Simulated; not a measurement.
What PBE and r²SCAN cost for Ca2In

The system is a crystal of composition Ca2In. A relaxation of cell and atoms at the r²SCAN level (12 atoms, 5×6×4 k mesh) took 3.6 min, on 4 threads of an Intel Xeon Platinum 8259CL (Cascade Lake).

Starting cell: 12 atoms, space group Pnma, edges of 7.275, 5.371 and 9.990 Å, angles of 90°, 32.53 Å³ per atom. Relaxations of cell and atoms, run with an electronic-structure code. Settings: no spin polarisation.

Method  Basis                         k mesh  Relaxed volume (Å³/atom)  Gap (eV)  Wall time  Hardware                                              Notes
PBE     PAW, 420 eV                   6×8×4   32.45                     none      9.1 min    1 thread, Intel Xeon at 2.7 GHz                       also fields on a grid
r²SCAN  PAW (an earlier set), 500 eV  5×6×4   32.13                     none      3.6 min    4 threads, Intel Xeon Platinum 8259CL (Cascade Lake)

No ratio is drawn from the two times, since the runs differ in hardware and settings.

The r²SCAN run was launched with:
    dft run input.yaml --threads 4 --pin off --max-ram 10240MiB --backend cpu --events-out ev --progress --plain --runs-dir out

Each time is the wall time of a single run on a shared host, where other jobs can slow it. The program was a development build of December 2026, and later builds may differ in speed. The results hold for the settings shown, and need not be converged.
